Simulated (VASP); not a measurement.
# The cost of calculations on Si6Cl

The system is a slab of composition Si6Cl. A run at the r²SCAN level (7 atoms, 9×9×1 k mesh) finished in 52 min in VASP, with 1 MPI rank on an AMD EPYC (Zen 5).

Cell: 7 atoms, edges of 3.851, 3.851 and 22.532 Å, angles of 90°, 90° and 120°. Single points with forces, stress and populations, run with VASP 6.6.1. Settings: a 9×9×1 k mesh; spin-polarised. Hardware for each run: 1 MPI rank on an AMD EPYC (Zen 5).
- PBE (plane waves to 400 eV with PAW (Cl, Si); also fields on a grid): 14 min; no gap, largest force 1.020 eV/Å
- r²SCAN (plane waves to 440 eV with PAW (Cl, Si)): 52 min; no gap, largest force 1.204 eV/Å

No ratio is drawn from the two times, since the runs differ in settings. The forces show that the atoms are well away from equilibrium. The time of r²SCAN includes a first step with PBE, which took 14 min.

Each step of the r²SCAN run was launched with `mpirun -np 1 vasp_std > vasp.out`.

Each time is the wall time of a single run on a shared host, where other jobs can slow it. The results hold for the settings shown, and need not be converged.
